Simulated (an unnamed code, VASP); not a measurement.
# The cost of calculations on Hg2ZnTe3

The system is a crystal of composition Hg2ZnTe3. A relaxation of cell and atoms at the r²SCAN+rVV10 level (6 atoms, 6×6×2 k mesh) finished in 63 min in VASP, with 1 MPI rank on an Intel Xeon Platinum 8259CL (Cascade Lake).

Starting cell: 6 atoms, space group P-3m1, edges of 4.127, 4.127 and 10.373 Å, angles of 90°, 90° and 120°, 25.50 Å³ per atom. Relaxation of cell and atoms, run with VASP 6.6.1. Settings: plane waves to 550 eV with PAW (Hg, Te, Zn); a 6×6×2 k mesh; no spin polarisation. r²SCAN+rVV10 took 63 min with 1 MPI rank on an Intel Xeon Platinum 8259CL (Cascade Lake). Result: relaxed volume 26.18 Å³/atom, no gap.

The time of r²SCAN+rVV10 includes a first relaxation with PBE, which took 9.4 min.

Starting cell: 6 atoms, space group P1, edges of 4.118, 4.191 and 10.313 Å, angles of 89.9°, 90.4° and 120.6°, 25.53 Å³ per atom. Relaxation of cell and atoms, computed with the unnamed code. Settings: plane waves to 420 eV with PAW; a 6×6×2 k mesh; no spin polarisation; PBEsol. Result: relaxed volume 25.51 Å³/atom, no gap.

Each step of the r²SCAN+rVV10 run was launched with `mpirun -np 1 vasp_std > vasp.out`.

Times are wall-clock times, each measured once on a host shared with other jobs, which makes it rough. The unnamed code was a development build of December 2026. Results belong to these settings; their convergence is not shown here.
